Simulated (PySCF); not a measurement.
# How long does CCSD(T) take for C2H3F3I?

C2H3F3I has 9 atoms, and is taken here with a charge of +1 and with spin multiplicity 1. A run at the CCSD(T)/def2-SVP level (111 basis functions) finished in 77 s in PySCF, on 2 threads of an AMD EPYC 9R45 (Zen 5). Every run below took under five minutes.

Neighbour distances: C–I 2.14 to 2.26 Å, C–F 1.30 Å, C–H 1.09 Å. Single points, run with PySCF 2.14.0. Settings: density fitting; core potential. Each one ran with 2 threads of an AMD EPYC 9R45 (Zen 5).

| Method | Basis | Energy (hartree) | Correlation energy (hartree) | HOMO–LUMO gap (eV) | Wall time | Notes |
| --- | --- | --- | --- | --- | --- | --- |
| PBE-D4 | def2-TZVPP (247 functions) | −674.71106 | – | 4.02 | 14 s |  |
| SVWN5 | def2-TZVPP (247 functions) | −672.08910 | – | 3.94 | 12 s |  |
| r²SCAN-D4 | def2-TZVPP (247 functions) | −675.04461 | – | 4.45 | 21 s |  |
| B3LYP-D4 | def2-TZVPP (247 functions) | −675.19213 | – | 5.64 | 9.0 s |  |
| PBE0-D4 | def2-TZVPP (247 functions) | −674.73228 | – | 6.15 | 9.0 s |  |
| ωB97M-V | def2-TZVPP (247 functions) | −674.96302 | – | 10.44 | 54 s |  |
| PBE-QIDH | def2-TZVPP (247 functions) | −674.52051 | – | – | 9.9 s | 9 frozen orbitals |
| MP2 | def2-TZVPP (247 functions) | −673.86772 | −1.57371 | – | 3.3 s | 9 frozen orbitals |
| CCSD(T) | def2-SVP (111 functions) | −672.81141 | −1.00574 | – | 77 s | 9 frozen orbitals |

At the same numerical settings on the same kind of machine, ωB97M-V/def2-TZVPP took about 3.9 times as long as PBE-D4/def2-TZVPP, PBE-QIDH/def2-TZVPP about 0.70 times and MP2/def2-TZVPP about 0.23 times. A ratio under one can come from fewer iterations or a quieter host. No ratio to PBE-D4/def2-TZVPP is drawn for CCSD(T)/def2-SVP, since the runs differ in settings.

The CCSD(T)/def2-SVP run was launched with `python input.py`.

Times are wall-clock times, each measured once on a shared host, where other jobs can slow it. Results belong to these settings; their convergence is not shown here.
